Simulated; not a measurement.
# C11H21Cl3Si at 2 levels of theory: results, times and hardware

C11H21Cl3Si (SMILES C=CCCCCCCCCC[Si](Cl)(Cl)Cl) has 36 atoms, and is taken here as neutral and with spin multiplicity 3, which need not be its ground state. A run at the PBE0-D4/def2-TZVP level (615 basis functions) took 16 s, on one NVIDIA H100 GPU and 2 threads of an AMD EPYC 7R13 (Zen 3).

Neighbour distances: Si–Cl 2.07 to 2.08 Å, Si–C 1.87 Å, C–C 1.34 to 1.54 Å, C–H 1.10 to 1.11 Å. Single points, run with an electronic-structure code. Settings: def2-TZVP (615 functions); unrestricted; no search from other starts; density fitting. Each run used one NVIDIA H100 GPU and 2 threads of an AMD EPYC 7R13 (Zen 3).
- PBE-D4 (started from an earlier run): 13 s; energy −2100.82912 hartree
- PBE0-D4: 16 s; energy −2101.04734 hartree

No cost ratio is given, since the runs differ in settings.

The PBE0-D4 run was launched with `dft run in.yaml --threads 2 --pin off --events-out ev --progress --plain --max-ram 32768MiB --backend cuda --devices 0, --max-vram 18GiB`.

Times are wall-clock times, each measured once on a host shared with other jobs, which makes it rough. Other jobs may have used the GPU too. The program was a development build of December 2026, and later builds may differ in speed. The results hold for the settings shown, and need not be converged.
